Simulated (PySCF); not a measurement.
# C8H8O at 2 levels of theory: results, times and hardware

C8H8O (SMILES C#CC1CCC=CC1=O) has 17 atoms, and is taken here as neutral and with spin multiplicity 1. An NMR calculation at the PBE0/pcSseg-1 level (193 basis functions) took 37 s in PySCF, on 1 thread of an Arm Neoverse V1. Every run below took under a minute.

Neighbour distances: C–O 1.21 Å, C–C 1.20 to 1.53 Å, C–H 1.05 to 1.10 Å. NMR calculations with field gradients, run with PySCF 2.14.0 (with in-house routines). Settings: pcSseg-1 (193 functions); density fitting. Hardware for each run: 1 thread of an Arm Neoverse V1.
- PBE (continuum solvent, methanol; also a triplet excitation): 27 s; mean C shielding 86.8 ppm, mean H shielding 27.90 ppm, HOMO–LUMO gap 3.17 eV
- PBE0 (also fields on a grid): 37 s; mean C shielding 92.5 ppm, mean H shielding 28.24 ppm, HOMO–LUMO gap 5.51 eV

No cost ratio is given, since the runs differ in settings.

Times are wall-clock times, each measured once on a host shared with other jobs, which makes it rough. The results hold for the settings shown, and need not be converged.
